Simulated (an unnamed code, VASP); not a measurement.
# PdZnF6 at 2 levels of theory: results, times and hardware

The system is a crystal of composition PdZnF6. A relaxation of cell and atoms at the r²SCAN+rVV10 level (8 atoms, 6×6×6 k mesh) took 59 s in the unnamed code, on 4 threads of an Arm Neoverse V2.

Starting cell: 8 atoms, space group R-3m, edges of 5.831 Å, angles of 110.5°, 18.31 Å³ per atom. Relaxation of cell and atoms, computed with the unnamed code. Settings: plane waves to 500 eV with PAW; a 6×6×6 k mesh; no spin polarisation. r²SCAN+rVV10 took 59 s on 4 threads of an Arm Neoverse V2. Result: relaxed volume 15.54 Å³/atom, gap 2.47 eV.

The cell is the same as at the start above. Single point with forces, stress and fields on a grid, computed with VASP 6.6.1. Settings: plane waves to 600 eV with PAW (F, Pd, Zn); a 6×6×6 k mesh; no spin polarisation; PBEsol with 1 MPI rank on an Intel Xeon. Result: gap 2.05 eV, pressure 0.2 GPa, largest force 0.071 eV/Å.

The r²SCAN+rVV10 run was launched with `dft run input.yaml --threads 4 --pin off --max-ram 4608MiB --backend cpu --events-out ev --progress --plain --runs-dir out`.

Times are wall-clock times, each measured once on a shared host, where other jobs can slow it. The unnamed code was a development build of December 2026, and later builds may differ in speed. Gaps are read on the k mesh, which can miss the band edges. Results belong to these settings; their convergence is not shown here.
